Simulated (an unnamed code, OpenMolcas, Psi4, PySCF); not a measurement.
# GeH5: results and run times by method

GeH5 (SMILES [GeH5-]) has 6 atoms, and is taken here with a charge of −1 and with spin multiplicity 1.

Neighbour distances: Ge–H 1.51 to 1.78 Å. Single points, run with the unnamed code. Settings: STO-3G (23 functions). Hardware for each run: 1 thread of an Arm Neoverse V2.

| Method | Energy (hartree) | Correlation energy (hartree) | Wall time | Notes |
| --- | --- | --- | --- | --- |
| PBE | −2055.40131 | – | 0.95 s |  |
| SVWN5 | −2052.34782 | – | 0.64 s |  |
| r²SCAN | −2055.87083 | – | 2.1 s |  |
| HF | −2054.36492 | – | 0.10 s |  |
| B3LYP | −2055.80331 | – | 1.0 s |  |
| HSE06 | −2055.57127 | – | 1.1 s |  |
| ωB97M-V | −2055.84987 | – | 12 s |  |
| B2PLYP | −2055.43348 | – | 1.4 s | 9 frozen orbitals |
| MP2 | −2054.41519 | −0.05027 | 0.12 s | 9 frozen orbitals |
| RPA@PBE | −2054.46329 | −0.14766 | 1.9 s | 9 frozen orbitals |
| CCSD(T) | −2054.43938 | −0.07446 | 0.16 s | 9 frozen orbitals |
| CCSDT | −2054.43972 | −0.07480 | 0.26 s | 9 frozen orbitals |
| CCSDT(Q) | −2054.43973 | −0.07481 | 0.30 s | 9 frozen orbitals |
| CCSDTQ | −2054.43973 | −0.07481 | 7.5 s | 9 frozen orbitals |
| full CI | −2054.43973 | – | 1.9 s | 9 frozen orbitals |

With matching settings and hardware, ωB97M-V took about 5.8 times as long as r²SCAN, B2PLYP about 0.65 times and full CI about as long. A ratio under one can come from fewer iterations or a quieter host. No ratio to r²SCAN is drawn for some of the others, because of different settings, searches for a lower state or a very short run. CCSDTQ lies 0.35 millihartree below CCSD(T).

The geometry is the same as above. Single points, computed with Psi4 1.11.

| Method | Basis | Energy (hartree) | Correlation energy (hartree) | HOMO–LUMO gap (eV) | Hardware | Notes |
| --- | --- | --- | --- | --- | --- | --- |
| HF | def2-SVP (57 functions) | −2077.90518 | – | 12.48 | 1 thread, Intel Xeon Platinum 8488C (Sapphire Rapids) | also forces |
| ωB97X-V | def2-TZVPP (118 functions) | −2079.74151 | – | 9.47 | 1 thread, Intel Xeon Platinum 8259CL (Cascade Lake) |  |
| DSD-PBEP86 | def2-TZVPP (118 functions) | −2079.10706 | – | – | 1 thread, Intel Xeon Platinum 8259CL (Cascade Lake) | 9 frozen orbitals; density fitting for correlation |
| MP3 | def2-TZVPP (118 functions) | −2078.50631 | −0.33088 | – | 1 thread, Intel Xeon Platinum 8259CL (Cascade Lake) | 9 frozen orbitals |
| CCSD | def2-SVP (57 functions) | −2078.20391 | −0.29873 | – | 1 thread, AMD EPYC 9R45 (Zen 5) | 9 frozen orbitals |

No ratio to HF/def2-SVP is drawn for the higher levels, since the runs differ in hardware and settings. A busy host probably lengthened the run of CCSD/def2-SVP.

The geometry is the same as above. Single points, computed with OpenMolcas 26.06.

| Method | Basis | Energy (hartree) | Correlation energy (hartree) | HOMO–LUMO gap (eV) | Hardware | Notes |
| --- | --- | --- | --- | --- | --- | --- |
| PBE | def2-TZVPP (118 functions) | −2079.60197 | – | 3.49 | 1 thread, Arm Neoverse V2 | also forces |
| r²SCAN | def2-TZVPP (118 functions) | −2079.92046 | – | 4.11 | 1 thread, Arm Neoverse V2 | also forces |
| HF | def2-TZVPP (118 functions) | −2078.17543 | – | 10.84 | 1 thread, Arm Neoverse V2 | also forces |
| B3LYP | def2-TZVPP (118 functions) | −2079.99318 | – | 4.90 | 1 thread, Arm Neoverse V2 | also forces |
| B2PLYP | def2-TZVPP (118 functions) | −2079.55182 | – | – | 1 thread, Arm Neoverse V2 | 9 frozen orbitals |
| MP2 | def2-TZVPP (118 functions) | −2078.49108 | −0.31565 | – | 1 thread, Arm Neoverse V2 | 9 frozen orbitals |
| CCSD | def2-SVP (57 functions) | −2078.20391 | −0.29873 | – | 1 thread, Intel Xeon Platinum 8488C (Sapphire Rapids) | 9 frozen orbitals |

The highest filled level lies above zero in at least one run, where the extra charge is then held only by the finite basis.

The geometry is the same as above. Single points, computed with PySCF 2.14.0. Settings: STO-6G (23 functions). Each one ran with 1 thread of an Arm Neoverse V1.

| Method | Energy (hartree) | Correlation energy (hartree) | HOMO–LUMO gap (eV) | Notes |
| --- | --- | --- | --- | --- |
| PBE | −2068.01600 | – | 6.74 |  |
| r²SCAN | −2068.49049 | – | 7.80 |  |
| B3LYP | −2068.41074 | – | 9.79 |  |
| B2PLYP | −2068.02120 | – | – | 9 frozen orbitals |
| MP2 | −2066.96607 | −0.05016 | – | 9 frozen orbitals |
| CISD | −2066.98689 | −0.07098 | – | 9 frozen orbitals |
| CCSD(T) | −2066.99018 | −0.07426 | – | 9 frozen orbitals |
| CCSDT | −2066.99050 | −0.07459 | – | 9 frozen orbitals |

The highest filled level lies above zero in at least one run, where the extra charge is then held only by the finite basis. CCSDT lies 0.32 millihartree below CCSD(T).

The CCSD/def2-SVP (Psi4) run was launched with `psi4 -i calc.in -o calc.out -n 1`.

Each time is the wall time of a single run on a shared host, where other jobs can slow it. The times of the unnamed code are those of a development build of December 2026. Unless noted, its times include a search for a lower state from other starts. Results belong to these settings; their convergence is not shown here.
